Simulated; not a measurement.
# What PBEsol and HSE06 cost for In33O47

The system is a supercell of composition In33O47 with a charge of +1 per cell. A run at the HSE06 level (80 atoms, 1×1×1 shifted k mesh) needed 40 s, on one NVIDIA GB300 GPU and 8 threads of an Arm Neoverse V2.

Cell: 80 atoms, edges of 10.161 Å, angles of 90°, 13.12 Å³ per atom. Single point with forces, populations and analysis of states, run with an electronic-structure code. Settings: plane waves to 420 eV with PAW; a 1×1×1 shifted k mesh; no spin polarisation; symmetry off. HSE06 took 40 s on one NVIDIA GB300 GPU and 8 threads of an Arm Neoverse V2. Result: gap 0.93 eV, largest force 0.369 eV/Å.

At one k point in this cell, the results of HSE06 may be off.

Starting cell: 80 atoms, edges of 10.161 Å, angles of 90°, 13.12 Å³ per atom. Its atoms' positions may differ from those above. Relaxation of the atoms, computed with an electronic-structure code. Further output: populations. Settings: plane waves to 420 eV with PAW; a 1×1×1 shifted k mesh; no spin polarisation; symmetry off. PBEsol took 16 s on one NVIDIA GB300 GPU and 8 threads of an Arm Neoverse V2. Result: gap 0.76 eV.

The HSE06 run was launched with `dft run in.yaml --threads 8 --pin off --max-ram 118750MiB --runs-dir r --events-out ev --progress --plain --backend cuda --devices 0,`.

Each time is the wall time of a single run on a shared host, where other jobs can slow it. Other jobs may have used the GPU too. The times of the program are those of a development build of December 2026. Gaps lie between the cell's highest filled and lowest empty level on the k mesh. Results belong to these settings; their convergence is not shown here.
